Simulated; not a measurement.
Timings for GeH6O3: r²SCAN and B3LYP

GeH6O3 has 10 atoms, and is taken here as neutral and with spin multiplicity 1. A geometry optimisation at the B3LYP/def2-SVP level (104 basis functions) finished in 58 s, on 2 threads of an Arm Neoverse V1.

Neighbour distances at the start: Ge–O 1.78 Å, Ge–H 1.54 to 1.55 Å, O–H 0.97 to 0.98 Å. No bond of normal length joins GeH4O2 and H2O, which come within 1.87 Å. Geometry optimisation, computed with an electronic-structure code. Settings: def2-SVP (104 functions). B3LYP took 58 s on 2 threads of an Arm Neoverse V1. Result: energy −2305.92731 hartree, dipole 4.45 D.

Neighbour distances at the start: Ge–O 1.77 to 1.79 Å, Ge–H 1.54 Å, O–H 0.97 to 0.98 Å. No bond of normal length joins GeH4O2 and H2O, which come within 1.87 Å. Geometry optimisation, run with an electronic-structure code. Settings: def2-mTZVP (126 functions). r²SCAN-D4 took 74 s on 4 threads of an Arm Neoverse V2. Result: energy −2306.28791 hartree, dipole 3.93 D.

The B3LYP/def2-SVP run was launched with:
    dft run input.yaml --threads 2 --pin off --max-ram 3072MiB --backend cpu --events-out ev --progress --plain --runs-dir out

Each time is the wall time of a single run on a shared host, where other jobs can slow it. The times of the program are those of a development build of December 2026. Unless noted, its times include a search for a lower state from other starts. The results hold for the settings shown, and need not be converged.
